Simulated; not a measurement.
How long does HSE06 take for Pb16TeSe15?

The system is a periodic cell of composition Pb16TeSe15. A run at the HSE06 level (64 atoms, 1×1×1 k mesh) finished in 67 s, on one NVIDIA GB300 GPU and 8 threads of an Arm Neoverse V2. Every run below took under five minutes.

Cell: 64 atoms, edges of 12.245 Å, angles of 90°, 28.69 Å³ per atom. Single point with forces, populations and analysis of states, computed with an electronic-structure code. Settings: plane waves to 420 eV with PAW; a 1×1×1 k mesh; no spin polarisation. HSE06 took 67 s on one NVIDIA GB300 GPU and 8 threads of an Arm Neoverse V2. Result: gap 0.66 eV, largest force 0.115 eV/Å.

Starting cell: 64 atoms, space group P1, edges of 12.241 Å, angles of 90°, 28.66 Å³ per atom. Relaxation of the atoms and part of the cell, run with an electronic-structure code. Further output: populations. Settings: plane waves to 420 eV with PAW; a 1×1×1 shifted k mesh; no spin polarisation; symmetry off. PBEsol took 11 s on one NVIDIA GB300 GPU and 8 threads of an Arm Neoverse V2. Result: relaxed volume 28.69 Å³/atom, gap 1.27 eV.

The HSE06 run was launched with:
    dft run in.yaml --threads 8 --pin off --max-ram 118750MiB --runs-dir r --events-out ev --progress --plain --backend cuda --devices 0,

Times are wall-clock times, each measured once on a host shared with other jobs, which makes it rough. Other jobs may have used the GPU too. The times of the program are those of a development build of December 2026. Gaps are read on the k mesh, which can miss the band edges. The results hold for the settings shown, and need not be converged.
